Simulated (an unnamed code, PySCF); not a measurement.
# C6H12O: results and run times by method

C6H12O (SMILES OC1CCCCC1) has 19 atoms, and is taken here as neutral and with spin multiplicity 1. A run at the CCSD(T)/def2-TZVPP level (385 basis functions) took 21 s in the unnamed code, on one NVIDIA H100 GPU and 2 threads of an AMD EPYC 7R13 (Zen 3).

Neighbour distances: C–O 1.42 Å, C–C 1.52 to 1.53 Å, O–H 0.96 Å, C–H 1.09 to 1.10 Å. Single points, computed with the unnamed code. Hardware for each run: one NVIDIA H100 GPU and 2 threads of an AMD EPYC 7R13 (Zen 3).

| Method | Basis | Energy (hartree) | Correlation energy (hartree) | HOMO–LUMO gap (eV) | Dipole (D) | Wall time | Notes |
| --- | --- | --- | --- | --- | --- | --- | --- |
| LDA | def2-TZVPP (385 functions) | −308.44851 | – | 6.15 | – | 4.8 s |  |
| revPBE-D4 | def2-TZVPP (385 functions) | −311.15572 | – | 6.17 | – | 6.0 s |  |
| B97M-V | def2-TZVPP (385 functions) | −311.19344 | – | 6.82 | – | 7.0 s |  |
| r²SCAN-D4 | def2-TZVPP (385 functions) | −311.02603 | – | 7.21 | 1.45 | 6.5 s | also forces |
| CAM-B3LYP-D4 | def2-TZVPP (385 functions) | −311.05799 | – | 10.80 | – | 6.0 s |  |
| HSE06-D4 | def2-TZVPP (385 functions) | −310.83308 | – | 7.79 | – | 6.5 s |  |
| PBE0-D4 | def2-TZVPP (385 functions) | −310.85246 | – | 8.57 | – | 4.2 s |  |
| B2PLYP | def2-TZVPP (385 functions) | −310.92963 | – | – | – | 6.0 s | 7 frozen orbitals |
| MP2 | def2-QZVPP (759 functions) | −310.54593 | −1.35914 | – | – | 7.5 s | 7 frozen orbitals |
| RPA@PBE | def2-TZVPP (385 functions) | −311.19039 | −2.08490 | – | – | 8.0 s | 7 frozen orbitals |
| CCSD(T) | def2-TZVPP (385 functions) | −310.56029 | −1.38768 | – | – | 21 s | 7 frozen orbitals |

No ratio to LDA/def2-TZVPP is drawn for the higher levels, because of different settings or a GPU on a shared host.

Another geometry was used too. Neighbour distances: C–O 1.42 Å, C–C 1.52 Å, O–H 0.96 Å, C–H 1.09 to 1.10 Å. NMR calculations, computed with PySCF 2.14.0 (with in-house routines). Settings: pcSseg-2 (420 functions); density fitting. Each run used 2 threads of an Intel Xeon at 2.5 GHz.

| Method | Mean C shielding (ppm) | Mean H shielding (ppm) | HOMO–LUMO gap (eV) |
| --- | --- | --- | --- |
| KT3 | 140.4 | 30.09 | 5.93 |
| B97-2 | 143.7 | 30.17 | 7.94 |

The CCSD(T)/def2-TZVPP run was launched with `dft run in.yaml --threads 2 --pin off --events-out ev --progress --plain --max-ram 32768MiB --backend cuda --devices 0, --max-vram 18GiB`.

Each time is the wall time of a single run on a host shared with other jobs, which makes it rough. Other jobs may have used the GPU too. The unnamed code was a development build of December 2026, and later builds may differ in speed. Unless noted, its times include a search for a lower state from other starts. Results belong to these settings; their convergence is not shown here.
